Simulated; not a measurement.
# What PBE and PBE0 cost for B6N7H20

B6N7H20 has 33 atoms, and is taken here with a charge of +2 and with spin multiplicity 2. A run at the PBE0-D4/def2-TZVP level (523 basis functions) needed 7.5 s, on one NVIDIA H100 GPU and 2 threads of an AMD EPYC 7R13 (Zen 3). Every run below took under five minutes.

Neighbour distances: B–N 1.54 to 1.63 Å, N–H 1.02 to 1.03 Å, B–H 1.21 to 1.22 Å. Single points, computed with an electronic-structure code. Settings: def2-TZVP (523 functions); unrestricted; no search from other starts; density fitting. Each run used one NVIDIA H100 GPU and 2 threads of an AMD EPYC 7R13 (Zen 3).
- PBE-D4 (started from an earlier run): 6.5 s; energy −543.66992 hartree
- HF (started from an earlier run): 4.1 s; energy −540.83921 hartree
- PBE0-D4: 7.5 s; energy −543.73602 hartree

No ratio to PBE-D4 is drawn for PBE0-D4, since the runs differ in settings.

The starting geometry is the same as above. Geometry optimisation, run with an electronic-structure code. Settings: def2-SVP (282 functions); unrestricted; no search from other starts. r²SCAN-D4 took 2.7 min on one NVIDIA H100 GPU and 2 threads of an AMD EPYC 7R13 (Zen 3). Result: energy −543.51898 hartree.

The PBE0-D4/def2-TZVP run was launched with `dft run in.yaml --threads 2 --pin off --events-out ev --progress --plain --max-ram 22528MiB --backend cuda --devices 0, --max-vram 18GiB`.

Times are wall-clock times, each measured once on a host shared with other jobs, which makes it rough. Other jobs may have used the GPU too. The program was a development build of December 2026, and later builds may differ in speed. The results hold for the settings shown, and need not be converged.
